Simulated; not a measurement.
# What BLYP and CCSD(T) cost for C4H10GaN

C4H10GaN (SMILES CC#[N+][GaH-]([CH3])[CH3]) has 16 atoms, and is taken here as neutral and with spin multiplicity 1. A run at the CCSD(T)/def2-SVP level (152 basis functions) needed 49 s, on 4 threads of an Arm Neoverse V1.

Neighbour distances include: Ga–N 2.18 Å, Ga–C 1.99 Å, C–N 1.14 Å, C–C 1.44 Å. Single points, computed with an electronic-structure code. Each one ran with 4 threads of an Arm Neoverse V1.

| Method | Basis | Energy (hartree) | Correlation energy (hartree) | HOMO–LUMO gap (eV) | Dipole (D) | Wall time | Notes |
| --- | --- | --- | --- | --- | --- | --- | --- |
| BLYP-D4 | def2-TZVPP (343 functions) | −2138.11578 | – | 4.06 | – | 5.0 s |  |
| revPBE-D4 | def2-TZVPP (343 functions) | −2137.95272 | – | 4.12 | – | 4.0 s |  |
| B97M-V | def2-TZVPP (343 functions) | −2137.75465 | – | 4.71 | – | 24 s |  |
| r²SCAN-D4 | def2-TZVPP (343 functions) | −2137.98670 | – | 4.58 | 7.25 | 12 s | also forces |
| CAM-B3LYP-D4 | def2-TZVPP (343 functions) | −2138.13672 | – | 8.85 | – | 9.0 s |  |
| HSE06-D4 | def2-TZVPP (343 functions) | −2137.60133 | – | 5.58 | – | 8.5 s |  |
| PBE0-D4 | def2-TZVPP (343 functions) | −2137.61562 | – | 6.36 | – | 11 s |  |
| PBE-QIDH | def2-TZVPP (343 functions) | −2137.24337 | – | – | – | 15 s | 14 frozen orbitals |
| MP2 | def2-TZVPP (343 functions) | −2136.19624 | −1.12207 | – | – | 11 s | 14 frozen orbitals |
| RPA@PBE | def2-TZVPP (343 functions) | −2136.82630 | −1.83044 | – | – | 16 s | 14 frozen orbitals |
| CCSD(T) | def2-SVP (152 functions) | −2135.61431 | −1.02857 | – | – | 49 s | 14 frozen orbitals |

At the same numerical settings on the same kind of machine, PBE-QIDH/def2-TZVPP took about 3.0 times as long as BLYP-D4/def2-TZVPP, MP2/def2-TZVPP about 2.2 times and RPA@PBE/def2-TZVPP about 3.2 times. No ratio to BLYP-D4/def2-TZVPP is drawn for r²SCAN-D4/def2-TZVPP or CCSD(T)/def2-SVP, since the runs differ in settings.

The CCSD(T)/def2-SVP run was launched with `dft run in.yaml --threads 4 --pin off --events-out ev --progress --plain --max-ram 11315MiB`.

Times are wall-clock times, each measured once on a host shared with other jobs, which makes it rough. The program was a development build of December 2026, and later builds may differ in speed. Unless noted, its times include a search for a lower state from other starts. Results belong to these settings; their convergence is not shown here.
